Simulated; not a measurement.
GeSi3H9Cl: results and run times by method

GeSi3H9Cl (SMILES [SiH3][SiH]([GeH3])[SiH2]Cl) has 14 atoms, and is taken here as neutral and with spin multiplicity 1. A run at the CCSD(T)/def2-SVP level (149 basis functions) took 62 s, on 2 threads of an Intel Xeon at 2.5 GHz (Skylake/Cascade Lake). Every run below took under five minutes.

Neighbour distances include: Ge–Si 2.40 Å, Si–Cl 2.10 Å, Si–Si 2.35 Å, Ge–H 1.55 Å. Single points, run with an electronic-structure code. Each one ran with 2 threads of an Intel Xeon at 2.5 GHz (Skylake/Cascade Lake).

Method   Basis                       Energy (hartree)  Correlation energy (hartree)  Wall time  Notes
MP2      def2-TZVPP (342 functions)  −3407.82599       −0.83018                      42 s       29 frozen orbitals
CCSD(T)  def2-SVP (149 functions)    −3407.03612       −0.77015                      62 s       29 frozen orbitals

No cost ratio is given, since the runs differ in settings.

Another geometry was used too. Neighbour distances include: Ge–Si 2.36 Å, Si–Cl 2.03 Å, Si–Si 2.33 Å, Ge–H 1.50 Å. Single point, computed with an electronic-structure code. Settings: def2-SVP (149 functions); no search from other starts. r²SCAN-D4 took 7.5 s on 2 threads of an Intel Xeon at 2.5 GHz (Skylake/Cascade Lake). Result: energy −3410.33699 hartree, HOMO–LUMO gap 5.92 eV.

The CCSD(T)/def2-SVP run was launched with:
    dft run input.yaml --threads 2 --pin off --max-ram 5220MiB --events-out events.jsonl --progress --plain --runs-dir runs

Times are wall-clock times, each measured once on a shared host, where other jobs can slow it. The times of the program are those of a development build of December 2026. Unless noted, its times include a search for a lower state from other starts. The results hold for the settings shown, and need not be converged.
